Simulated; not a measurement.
# BGeH4: results and run times by method

BGeH4 has 6 atoms, and is taken here as neutral and with spin multiplicity 2. A run at the CCSDT(Q)/cc-pVDZ level (61 basis functions) took 46 s, on 1 thread of an Arm Neoverse V1.

Neighbour distances: B–Ge 2.04 Å, Ge–H 1.54 Å, B–H 1.19 Å. Single points, run with an electronic-structure code. Hardware for each run: 1 thread of an Arm Neoverse V1.

| Method | Basis | Energy (hartree) | Correlation energy (hartree) | Dipole (D) | Wall time | Notes |
| --- | --- | --- | --- | --- | --- | --- |
| LDA | cc-pVDZ (61 functions) | −2100.59953 | – | – | 1.8 s | unrestricted |
| PBE | cc-pVDZ (61 functions) | −2103.73010 | – | – | 4.5 s | unrestricted |
| B97M-V | cc-pVDZ (61 functions) | −2103.72248 | – | – | 21 s | unrestricted |
| r²SCAN | cc-pVDZ (61 functions) | −2104.07311 | – | 0.36 | 13 s | unrestricted; also forces |
| HF | cc-pVDZ (61 functions) | −2102.25027 | – | – | 1.7 s | unrestricted |
| B3LYP | cc-pVDZ (61 functions) | −2104.15771 | – | – | 3.1 s | unrestricted |
| PBE0 | cc-pVDZ (61 functions) | −2103.80108 | – | 0.42 | 3.9 s | unrestricted; also forces |
| ωB97M-V | cc-pVDZ (61 functions) | −2103.95212 | – | 0.43 | 15 s | unrestricted; also forces |
| B2PLYP | cc-pVDZ (61 functions) | −2103.64286 | – | – | 3.7 s | 15 frozen orbitals; unrestricted |
| MP2 | cc-pVDZ (61 functions) | −2102.43175 | −0.18148 | – | 3.6 s | 10 frozen orbitals; unrestricted; also forces |
| RPA@PBE | cc-pVDZ (61 functions) | −2102.57030 | −0.34862 | – | 6.5 s | 15 frozen orbitals; unrestricted |
| SC-NEVPT2(9,9) | cc-pVDZ (61 functions) | −2102.41432 | – | – | 22 s | frozen core; restricted open-shell |
| CCSD(T) | cc-pVDZ (61 functions) | −2102.45572 | −0.20545 | – | 9.5 s | 15 frozen orbitals; unrestricted; also forces |
| CCSDT | STO-3G (27 functions) | −2078.44048 | −0.08915 | – | 1.4 s | 15 frozen orbitals; restricted open-shell |
| CCSDT(Q) | cc-pVDZ (61 functions) | −2102.45693 | −0.20666 | – | 46 s | 15 frozen orbitals; unrestricted |

No ratio to PBE/cc-pVDZ is drawn for the higher levels, because of different settings or searches for a lower state. CCSDT(Q)/cc-pVDZ lies 1.21 millihartree below CCSD(T)/cc-pVDZ.

The CCSDT(Q)/cc-pVDZ run was launched with `dft run in.yaml --threads 1 --pin off --events-out ev --progress --plain --max-ram 2393MiB`.

Times are wall-clock times, each measured once on a shared host, where other jobs can slow it. The program was a development build of December 2026, and later builds may differ in speed. Unless noted, its times include a search for a lower state from other starts. Results belong to these settings; their convergence is not shown here.
